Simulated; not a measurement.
# How long does CCSD(T) take for Au3H4?

Au3H4 has 7 atoms, and is taken here as neutral and with spin multiplicity 2. A run at the CCSD(T)/def2-SVP level (116 basis functions) finished in 2.7 min, on 4 threads of an Arm Neoverse V2, building on an earlier run.

Neighbour distances: Au–Au 2.64 to 2.79 Å, Au–H 1.56 to 1.62 Å. Single points, computed with an electronic-structure code. Settings: unrestricted; no search from other starts; core potential; started from an earlier run. Hardware for each run: 4 threads of an Arm Neoverse V2.
- LDA (def2-TZVP, 144 functions): 1.3 s; energy −409.00029 hartree
- PBE-D4 (def2-TZVP, 144 functions; also forces): 2.9 s; energy −409.72143 hartree, dipole 0.55 D
- r²SCAN-D4 (def2-TZVP, 144 functions): 6.0 s; energy −409.77703 hartree
- PBE0-D4 (def2-TZVP, 144 functions): 3.9 s; energy −409.56357 hartree
- B2PLYP (def2-TZVP, 144 functions; no frozen orbitals): 6.0 s; energy −408.97634 hartree
- CCSD(T) (def2-SVP, 116 functions; no frozen orbitals): 2.7 min; energy −407.72736 hartree, correlation energy −1.17473 hartree

No ratio to PBE-D4/def2-TZVP is drawn for the higher levels, since the runs differ in settings.

The CCSD(T)/def2-SVP run was launched with `dft run in.yaml --threads 4 --pin off --events-out ev --progress --plain --max-ram 3916MiB`.

Times are wall-clock times, each measured once on a host shared with other jobs, which makes it rough. The times of the program are those of a development build of December 2026. Results belong to these settings; their convergence is not shown here.
